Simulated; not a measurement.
CHOP: results and run times by method

CHOP (SMILES C1#[PH]O1) has 4 atoms, and is taken here as neutral and with spin multiplicity 1. A run at the r²SCAN-D4/def2-SVP level (51 basis functions) finished in 1.4 s, on 1 thread of an Intel Xeon Platinum 8259CL (Cascade Lake). Every run below took under ten seconds.

Neighbour distances: P–O 1.76 Å, C–P 1.81 Å, C–O 1.25 Å, P–H 1.41 Å. Single points, run with an electronic-structure code. Hardware for each run: 1 thread of an Intel Xeon Platinum 8259CL (Cascade Lake).

Method     Basis                    Energy (hartree)  HOMO–LUMO gap (eV)  Wall time  Notes
r²SCAN-D4  def2-SVP (51 functions)  −454.87830        3.30                1.4 s      no search from other starts
HF         STO-3G (20 functions)    −448.61161        –                   0.20 s

No ratio is drawn from the two times, since the runs differ in settings.

The r²SCAN-D4/def2-SVP run was launched with:
    dft run input.yaml --threads 1 --pin off --max-ram 2610MiB --events-out events.jsonl --progress --plain --runs-dir runs

Each time is the wall time of a single run on a host shared with other jobs, which makes it rough. The times of the program are those of a development build of December 2026. Unless noted, its times include a search for a lower state from other starts. The results hold for the settings shown, and need not be converged.
